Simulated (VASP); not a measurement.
# What PBE and r²SCAN cost for BeAs2

The system is a crystal of composition BeAs2. A run at the r²SCAN level (6 atoms, 5×5×3 k mesh) finished in 1.7 min in VASP, with 1 MPI rank on an Intel Xeon Platinum 8259CL (Cascade Lake). Every run below took under five minutes.

Cell: 6 atoms, space group P4/nmm, edges of 3.645, 3.645 and 7.548 Å, angles of 90°, 16.72 Å³ per atom. Single points with forces and stress, run with VASP 6.6.1. Settings: no spin polarisation.

| Method | Basis | k mesh | Gap (eV) | Pressure (GPa) | Largest force (eV/Å) | Wall time | Hardware |
| --- | --- | --- | --- | --- | --- | --- | --- |
| PBE-D4 | PAW (As, Be), 520 eV | 5×5×3 | none | −5.0 | 0.720 | 30 s | 1 MPI rank, Intel Xeon Platinum 8259CL (Cascade Lake) |
| r²SCAN | PAW (As, Be), 520 eV | 5×5×3 | none | −2.8 | 0.836 | 1.7 min | 1 MPI rank, Intel Xeon Platinum 8259CL (Cascade Lake) |
| r²SCAN | PAW (As, Be), 660 eV | 9×9×5 | none | −2.2 | 0.822 | 3.6 min | 1 MPI rank, Intel Xeon |

At the same numerical settings on the same kind of machine, r²SCAN (5×5×3 mesh) took about 3.4 times as long as PBE-D4. No ratio to PBE-D4 is drawn for r²SCAN (9×9×5 mesh), since the runs differ in hardware and settings. The forces show that the atoms are well away from equilibrium. The times of r²SCAN (5×5×3 mesh) and r²SCAN (9×9×5 mesh) include a first step with PBE, which took 20 s and 56 s.

Each step of the r²SCAN (5×5×3 mesh) run was launched with `mpirun -np 1 vasp_std > vasp.out`.

Each time is the wall time of a single run on a host shared with other jobs, which makes it rough. The results hold for the settings shown, and need not be converged.
